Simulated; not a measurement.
# Timings for Sr5Ca3F16: PBEsol and r²SCAN

The system is a periodic cell of composition Sr5Ca3F16. A run at the r²SCAN level (96 atoms, 1×1×1 shifted k mesh) took 8.4 s, on one NVIDIA H100 GPU and 4 threads of an AMD EPYC 7R13 (Zen 3). Every run below took under ten seconds.

Cell: 96 atoms, space group Pm, edges of 11.268 Å, angles of 90°, 14.90 Å³ per atom. Single point with forces, populations and analysis of states, run with an electronic-structure code. Settings: plane waves to 500 eV with PAW; a 1×1×1 shifted k mesh; no spin polarisation; symmetry off. r²SCAN took 8.4 s on one NVIDIA H100 GPU and 4 threads of an AMD EPYC 7R13 (Zen 3). Result: gap 8.17 eV, largest force 0.036 eV/Å.

Starting cell: 96 atoms, space group P1, edges of 11.261 Å, angles of 90°, 14.88 Å³ per atom. Relaxation of the atoms and part of the cell, computed with an electronic-structure code. Further output: populations and fields on a grid. Settings: plane waves to 420 eV with PAW; a 1×1×1 shifted k mesh; no spin polarisation; symmetry off. PBEsol took 9.5 s on one NVIDIA H100 GPU and 4 threads of an AMD EPYC 7R13 (Zen 3). Result: relaxed volume 14.90 Å³/atom, gap 7.40 eV.

The r²SCAN run was launched with `dft run in.yaml --threads 4 --pin off --max-ram 42750MiB --runs-dir r --events-out ev --progress --plain --backend cuda --devices 0, --max-vram 37GiB`.

Times are wall-clock times, each measured once on a host shared with other jobs, which makes it rough. Other jobs may have used the GPU too. The program was a development build of December 2026, and later builds may differ in speed. Gaps are read on the k mesh, which can miss the band edges. Results belong to these settings; their convergence is not shown here.
